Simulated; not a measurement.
# The cost of calculations on Ga16N15Cl

The system is a supercell of composition Ga16N15Cl with a charge of +1 per cell. A run at the HSE06 level (32 atoms, 1×1×1 shifted k mesh) needed 81 s, on 8 threads of an Intel Xeon Platinum 8259CL (Cascade Lake), building on an earlier run. Every run below took under five minutes.

Cell: 32 atoms, edges of 6.437, 6.437 and 10.487 Å, angles of 90°, 90° and 120°, 11.76 Å³ per atom. Single points with forces, run with an electronic-structure code. Settings: a 1×1×1 shifted k mesh; spin-polarised; total moment held. Hardware for each run: 8 threads of an Intel Xeon Platinum 8259CL (Cascade Lake).
- PBE (plane waves to 550 eV with PAW (an earlier set)): 6.6 s; gap 0.76 eV, largest force 0.029 eV/Å, net moment 1.00 μB
- r²SCAN (plane waves to 500 eV with PAW (an earlier set)): 10 s; gap 1.25 eV, largest force 0.124 eV/Å, net moment 1.00 μB
- HSE06 (plane waves to 420 eV with PAW (an earlier set); started from an earlier run; also populations, field gradients and analysis of states): 81 s; gap 1.88 eV, largest force 0.158 eV/Å, net moment 1.00 μB

No ratio to PBE is drawn for r²SCAN or HSE06, since the runs differ in settings. At one k point in this cell, the results of HSE06 may be off.

The HSE06 run was launched with `dft run input.yaml --threads 8 --pin off --max-ram 18841MiB --backend cpu --events-out ev --progress --plain --runs-dir out`.

Times are wall-clock times, each measured once on a shared host, where other jobs can slow it. The program was a development build of December 2026, and later builds may differ in speed. With spin, its times can include a search for a lower state. Gaps lie between the cell's highest filled and lowest empty level on the k mesh. The 1×1×1 mesh is coarse, and a denser one would cost more. Results belong to these settings; their convergence is not shown here.
